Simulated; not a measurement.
# The cost of calculations on CoO3

The system is a crystal of composition CoO3. A run at the r²SCAN level (4 atoms, 6×6×6 k mesh) took 14 s, on 1 thread of an Arm Neoverse V2. Every run below took under a minute.

Cell: 4 atoms, space group Pm-3m, edges of 3.172 Å, angles of 90°, 7.98 Å³ per atom. Single points with forces, stress and populations, run with an electronic-structure code. Settings: a 6×6×6 k mesh; spin-polarised. Hardware for each run: 1 thread of an Arm Neoverse V2.

| Method | Basis | Gap (eV) | Pressure (GPa) | Net moment (μB) | Wall time |
| --- | --- | --- | --- | --- | --- |
| PBE | PAW, 420 eV | none | 13.3 | 2.64 | 5.5 s |
| r²SCAN | PAW, 500 eV | none | 10.4 | 3.07 | 14 s |

No ratio is drawn from the two times, since the runs differ in settings.

The r²SCAN run was launched with `dft run input.yaml --threads 1 --pin off --max-ram 2560MiB --backend cpu --events-out ev --progress --plain --runs-dir out`.

Times are wall-clock times, each measured once on a host shared with other jobs, which makes it rough. The times of the program are those of a development build of December 2026. Some runs may not have reached the lowest state. Results belong to these settings; their convergence is not shown here.
